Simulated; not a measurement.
# Si3H7OF: results and run times by method

Si3H7OF (SMILES F[SiH]([SiH3])O[SiH3]) has 12 atoms, and is taken here as neutral and with spin multiplicity 3, which need not be its ground state. A run at the PBE0/def2-SVPD level (174 basis functions) took 24 s, on 2 threads of an Intel Xeon 6975P-C (Granite Rapids). Every run below took under a minute.

Neighbour distances: Si–Si 2.34 Å, Si–F 1.63 Å, Si–O 1.65 to 1.67 Å, Si–H 1.49 Å. Single point, computed with an electronic-structure code. Settings: def2-SVPD (174 functions); unrestricted. PBE0 took 24 s on 2 threads of an Intel Xeon 6975P-C (Granite Rapids). Result: energy −1046.72011 hartree.

Another geometry was used too. Neighbour distances: Si–Si 2.29 Å, Si–F 1.62 Å, Si–O 1.61 to 1.62 Å, Si–H 1.46 to 1.47 Å. Single point, computed with an electronic-structure code. Settings: def2-SVP (117 functions); unrestricted; no search from other starts. r²SCAN-D4 took 4.8 s on 2 threads of an Intel Xeon 6975P-C (Granite Rapids). Result: energy −1047.08658 hartree.

The PBE0/def2-SVPD run was launched with `dft run input.yaml --threads 2 --pin off --max-ram 4350MiB --events-out events.jsonl --progress --plain --runs-dir runs`.

Each time is the wall time of a single run on a host shared with other jobs, which makes it rough. The program was a development build of December 2026, and later builds may differ in speed. Unless noted, its times include a search for a lower state from other starts. Results belong to these settings; their convergence is not shown here.
